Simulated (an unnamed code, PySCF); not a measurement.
# C5H8 at 10 levels of theory: results, times and hardware

C5H8 (SMILES CC1=CC1C) has 13 atoms, and is taken here as neutral and with spin multiplicity 1. A run at the CCSD(T)/def2-TZVPP level (267 basis functions) took 3.1 min in the unnamed code, on 4 threads of an Arm Neoverse V1.

Neighbour distances: C–C 1.29 to 1.51 Å, C–H 1.08 to 1.10 Å. Single points, computed with the unnamed code. Hardware for each run: 4 threads of an Arm Neoverse V1.

| Method | Basis | Energy (hartree) | Correlation energy (hartree) | HOMO–LUMO gap (eV) | Dipole (D) | Wall time | Notes |
| --- | --- | --- | --- | --- | --- | --- | --- |
| PBE-D4 | def2-TZVPP (267 functions) | −195.06930 | – | 5.15 | 0.85 | 2.7 s | also forces |
| r²SCAN-D4 | def2-TZVPP (267 functions) | −195.20915 | – | 5.58 | 0.87 | 5.5 s | also forces |
| B3LYP-D4 | def2-TZVPP (267 functions) | −195.35388 | – | 6.87 | 0.83 | 4.6 s | also forces |
| PBE0-D4 | def2-TZVPP (267 functions) | −195.09696 | – | 7.32 | – | 2.9 s |  |
| ωB97X-V | def2-TZVPP (267 functions) | −195.27582 | – | 11.90 | – | 7.5 s |  |
| B2PLYP | def2-TZVPP (267 functions) | −195.14414 | – | – | – | 6.0 s | 5 frozen orbitals |
| MP2 | def2-QZVPP (525 functions) | −194.87263 | −0.88542 | – | – | 31 s | 5 frozen orbitals |
| CCSD(T) | def2-TZVPP (267 functions) | −194.89163 | −0.91315 | – | – | 3.1 min | 5 frozen orbitals |

On like hardware and at like settings, r²SCAN-D4/def2-TZVPP took about 2.0 times as long as PBE-D4/def2-TZVPP, and B3LYP-D4/def2-TZVPP about 1.7 times. No ratio to PBE-D4/def2-TZVPP is drawn for the other higher levels, since the runs differ in settings.

Another geometry was used too. Neighbour distances: C–C 1.30 to 1.51 Å, C–H 1.06 to 1.09 Å. NMR calculations, run with PySCF 2.14.0 (with in-house routines). Settings: density fitting.

| Method | Basis | Mean C shielding (ppm) | Mean H shielding (ppm) | HOMO–LUMO gap (eV) | Hardware |
| --- | --- | --- | --- | --- | --- |
| PW91 | aug-cc-pVDZ (187 functions) | 134.2 | 29.39 | 4.98 | 1 thread, Arm Neoverse V1 |
| PBE0 | MINI (33 functions) | 174.1 | 28.46 | 7.98 | 1 thread, Arm Neoverse V2 |

The CCSD(T)/def2-TZVPP run was launched with `dft run in.yaml --threads 4 --pin off --events-out ev --progress --plain --max-ram 10444MiB`.

Each time is the wall time of a single run on a host shared with other jobs, which makes it rough. The unnamed code was a development build of December 2026, and later builds may differ in speed. Unless noted, its times include a search for a lower state from other starts. The results hold for the settings shown, and need not be converged.
